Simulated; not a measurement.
# The cost of calculations on CH7BN2O

CH7BN2O (SMILES NBOCN) has 12 atoms, and is taken here as neutral and with spin multiplicity 1. A run at the CCSD(T)/def2-TZVPP level (253 basis functions) finished in 2.3 min, on 4 threads of an Arm Neoverse V1.

Neighbour distances include: C–O 1.40 Å, B–O 1.37 Å, C–N 1.44 Å, B–N 1.40 Å. Single points, computed with an electronic-structure code. Each one ran with 4 threads of an Arm Neoverse V1.

| Method | Basis | Energy (hartree) | Correlation energy (hartree) | HOMO–LUMO gap (eV) | Dipole (D) | Wall time | Notes |
| --- | --- | --- | --- | --- | --- | --- | --- |
| PBE-D4 | def2-TZVPP (253 functions) | −251.77662 | – | 5.99 | 0.68 | 2.2 s | also forces |
| r²SCAN-D4 | def2-TZVPP (253 functions) | −251.94290 | – | 6.86 | 0.70 | 4.0 s | also forces |
| B3LYP-D4 | def2-TZVPP (253 functions) | −252.10722 | – | 7.75 | 0.71 | 3.6 s | also forces |
| PBE0-D4 | def2-TZVPP (253 functions) | −251.79588 | – | 8.35 | – | 2.3 s |  |
| ωB97X-V | def2-TZVPP (253 functions) | −252.00557 | – | 12.72 | – | 6.5 s |  |
| B2PLYP | def2-TZVPP (253 functions) | −251.88573 | – | – | – | 4.6 s | 5 frozen orbitals |
| MP2 | def2-QZVPP (495 functions) | −251.59657 | −1.00289 | – | – | 20 s | 5 frozen orbitals |
| CCSD(T) | def2-TZVPP (253 functions) | −251.58762 | −1.00640 | – | – | 2.3 min | 5 frozen orbitals |

At the same numerical settings on the same kind of machine, r²SCAN-D4/def2-TZVPP took about 1.8 times as long as PBE-D4/def2-TZVPP, and B3LYP-D4/def2-TZVPP about 1.6 times. No ratio to PBE-D4/def2-TZVPP is drawn for the other higher levels, since the runs differ in settings.

The CCSD(T)/def2-TZVPP run was launched with `dft run in.yaml --threads 4 --pin off --events-out ev --progress --plain --max-ram 10444MiB`.

Times are wall-clock times, each measured once on a host shared with other jobs, which makes it rough. The times of the program are those of a development build of December 2026. Unless noted, its times include a search for a lower state from other starts. Results belong to these settings; their convergence is not shown here.
